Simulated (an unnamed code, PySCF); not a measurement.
# What r²SCAN cost for C5H4F2N2

C5H4F2N2 (SMILES Cc1nnc(F)cc1F) has 13 atoms, and is taken here as neutral and with spin multiplicity 1.

Neighbour distances include: C–F 1.33 to 1.34 Å, N–N 1.30 Å, C–N 1.31 to 1.32 Å, C–C 1.37 to 1.49 Å. Single points, run with the unnamed code. Each run used 4 threads of an Arm Neoverse V1.
- r²SCAN-D4 (def2-SVP, 146 functions; no search from other starts): 2.5 s; energy −501.45780 hartree
- HF (STO-3G, 49 functions): 0.27 s; energy −492.85889 hartree

No ratio is drawn from the two times, since the runs differ in settings.

Neighbour distances include: C–F 1.33 to 1.34 Å, N–N 1.30 Å, C–N 1.31 to 1.32 Å, C–C 1.37 to 1.49 Å. NMR calculation with field gradients and fields on a grid, run with PySCF 2.14.0 (with in-house routines). Settings: pcSseg-1 (173 functions); density fitting; PBE0. Result: mean C shielding 61.4 ppm, mean H shielding 27.79 ppm, HOMO–LUMO gap 5.51 eV.

The r²SCAN-D4/def2-SVP run was launched with `dft run input.yaml --threads 4 --pin off --max-ram 7830MiB --events-out events.jsonl --progress --plain --runs-dir runs`.

Each time is the wall time of a single run on a host shared with other jobs, which makes it rough. The unnamed code was a development build of December 2026, and later builds may differ in speed. Unless noted, its times include a search for a lower state from other starts. The results hold for the settings shown, and need not be converged.
